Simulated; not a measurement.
# How long does CCSD(T) take for CH3AlClLi?

CH3AlClLi has 7 atoms, and is taken here as neutral and with spin multiplicity 1. A run at the CCSD(T)/def2-TZVPP level (176 basis functions) took 29 s, on 2 threads of an Arm Neoverse V2. Every run below took under a minute.

Neighbour distances include: C–Cl 1.81 Å, Li–Cl 2.19 Å, Al–C 1.86 Å, Li–Al 2.54 Å. Single points, computed with an electronic-structure code. Settings: def2-TZVPP (176 functions). Each one ran with 2 threads of an Arm Neoverse V2.
- PBE-D4: 2.0 s; energy −749.67839 hartree
- r²SCAN-D4: 4.4 s; energy −749.99182 hartree
- B3LYP-D4: 2.4 s; energy −750.13592 hartree
- PBE0-D4: 2.4 s; energy −749.74542 hartree, HOMO–LUMO gap 4.27 eV
- ωB97M-V: 9.0 s; energy −750.00619 hartree
- CCSD(T) (11 frozen orbitals): 29 s; energy −749.04517 hartree, correlation energy −0.55763 hartree

With matching settings and hardware, r²SCAN-D4 took about 2.1 times as long as PBE-D4, ωB97M-V about 4.4 times and CCSD(T) about 14 times.

The CCSD(T) run was launched with `dft run in.yaml --threads 2 --pin off --events-out ev --progress --plain --max-ram 4352MiB`.

Times are wall-clock times, each measured once on a host shared with other jobs, which makes it rough. The program was a development build of December 2026, and later builds may differ in speed. Unless noted, its times include a search for a lower state from other starts. The results hold for the settings shown, and need not be converged.
